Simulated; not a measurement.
# C7H9N: results and run times by method

C7H9N (SMILES Cc1ccnc(C)c1) has 17 atoms, and is taken here as neutral and with spin multiplicity 1. A run at the CCSD(T)/def2-TZVPP level (374 basis functions) took 17 s, on one NVIDIA H100 GPU and 2 threads of an AMD EPYC 7R13 (Zen 3).

Neighbour distances: C–N 1.33 Å, C–C 1.38 to 1.50 Å, C–H 1.08 to 1.09 Å. Single points, computed with an electronic-structure code. Hardware for each run: one NVIDIA H100 GPU and 2 threads of an AMD EPYC 7R13 (Zen 3).

| Method | Basis | Energy (hartree) | Correlation energy (hartree) | HOMO–LUMO gap (eV) | Dipole (D) | Wall time | Notes |
| --- | --- | --- | --- | --- | --- | --- | --- |
| BLYP-D4 | def2-TZVPP (374 functions) | −326.93121 | – | 4.20 | – | 11 s |  |
| revPBE-D4 | def2-TZVPP (374 functions) | −326.99954 | – | 4.19 | – | 8.0 s |  |
| B97M-V | def2-TZVPP (374 functions) | −327.05084 | – | 4.92 | – | 12 s |  |
| r²SCAN-D4 | def2-TZVPP (374 functions) | −326.85288 | – | 4.65 | 2.30 | 9.5 s | also forces |
| HSE06-D4 | def2-TZVPP (374 functions) | −326.64169 | – | 5.84 | – | 9.5 s |  |
| LC-ωPBE | def2-TZVPP (374 functions) | −326.80911 | – | 11.26 | – | 7.5 s |  |
| PBE0-D4 | def2-TZVPP (374 functions) | −326.66137 | – | 6.63 | – | 9.5 s |  |
| PBE-QIDH | def2-TZVPP (374 functions) | −326.59544 | – | – | – | 7.0 s | 8 frozen orbitals |
| MP2 | def2-QZVPP (726 functions) | −326.32175 | −1.41526 | – | – | 9.0 s | 8 frozen orbitals |
| RPA@PBE | def2-TZVPP (374 functions) | −326.94900 | −2.12781 | – | – | 12 s | 8 frozen orbitals |
| CCSD(T) | def2-TZVPP (374 functions) | −326.32876 | −1.43623 | – | – | 17 s | 8 frozen orbitals |

No ratio to BLYP-D4/def2-TZVPP is drawn for the higher levels, because of different settings or a GPU on a shared host.

The CCSD(T)/def2-TZVPP run was launched with `dft run in.yaml --threads 2 --pin off --events-out ev --progress --plain --max-ram 32768MiB --backend cuda --devices 0, --max-vram 18GiB`.

Times are wall-clock times, each measured once on a shared host, where other jobs can slow it. Other jobs may have used the GPU too. The times of the program are those of a development build of December 2026. Unless noted, its times include a search for a lower state from other starts. Results belong to these settings; their convergence is not shown here.
